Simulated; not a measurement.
# Timings for C4HFN2S: r²SCAN, CCSD(T) and more

C4HFN2S (SMILES N#Cc1cnc(F)s1) has 9 atoms, and is taken here as neutral and with spin multiplicity 1. A run at the CCSD(T)/def2-SVP level (121 basis functions) needed 21 s, on 2 threads of an Intel Xeon at 2.7 GHz. Every run below took under a minute.

Neighbour distances include: C–S 1.74 to 1.75 Å, C–F 1.31 Å, C–N 1.17 to 1.36 Å, C–C 1.38 to 1.41 Å. Single points, computed with an electronic-structure code. Hardware for each run: 2 threads of an Intel Xeon at 2.7 GHz.
- MP2 (def2-TZVPP, 273 functions; 12 frozen orbitals): 11 s; energy −759.44090 hartree, correlation energy −1.40807 hartree
- CCSD(T) (def2-SVP, 121 functions; 12 frozen orbitals): 21 s; energy −758.66773 hartree, correlation energy −1.20209 hartree

No cost ratio is given, since the runs differ in settings.

Another geometry was used too. Neighbour distances include: C–S 1.74 to 1.75 Å, C–F 1.31 Å, C–N 1.15 to 1.35 Å, C–C 1.37 to 1.40 Å. Single point, computed with an electronic-structure code. Settings: def2-SVP (121 functions); no search from other starts. r²SCAN-D4 took 2.1 s on 2 threads of an Intel Xeon at 2.7 GHz. Result: energy −759.91820 hartree.

The CCSD(T)/def2-SVP run was launched with `dft run input.yaml --threads 2 --pin off --max-ram 4350MiB --events-out events.jsonl --progress --plain --runs-dir runs`.

Times are wall-clock times, each measured once on a host shared with other jobs, which makes it rough. The program was a development build of December 2026, and later builds may differ in speed. Unless noted, its times include a search for a lower state from other starts. Results belong to these settings; their convergence is not shown here.
